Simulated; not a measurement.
# What MP2 and CCSD(T) cost for SnSiH6O4

SnSiH6O4 (SMILES O[SiH2][OH+][Sn-]([OH])[OH]) has 12 atoms, and is taken here as neutral and with spin multiplicity 1. A run at the CCSD(T)/def2-SVP level (130 basis functions) finished in 82 s, on 2 threads of an Arm Neoverse N1. Every run below took under five minutes.

Neighbour distances: Sn–O 2.05 to 2.38 Å, Si–O 1.64 to 1.71 Å, Si–H 1.48 to 1.49 Å, O–H 0.96 to 0.99 Å. Single points, computed with an electronic-structure code. Settings: core potential. Each one ran with 2 threads of an Arm Neoverse N1.
- MP2 (def2-TZVPP, 300 functions; 13 frozen orbitals): 24 s; energy −806.97668 hartree, correlation energy −1.43148 hartree
- CCSD(T) (def2-SVP, 130 functions; 13 frozen orbitals): 82 s; energy −806.06757 hartree, correlation energy −1.02990 hartree

No ratio is drawn from the two times, since the runs differ in settings.

The CCSD(T)/def2-SVP run was launched with `dft run input.yaml --threads 2 --pin off --max-ram 6090MiB --events-out events.jsonl --progress --plain --runs-dir runs`.

Times are wall-clock times, each measured once on a host shared with other jobs, which makes it rough. The times of the program are those of a development build of December 2026. Unless noted, its times include a search for a lower state from other starts. Results belong to these settings; their convergence is not shown here.
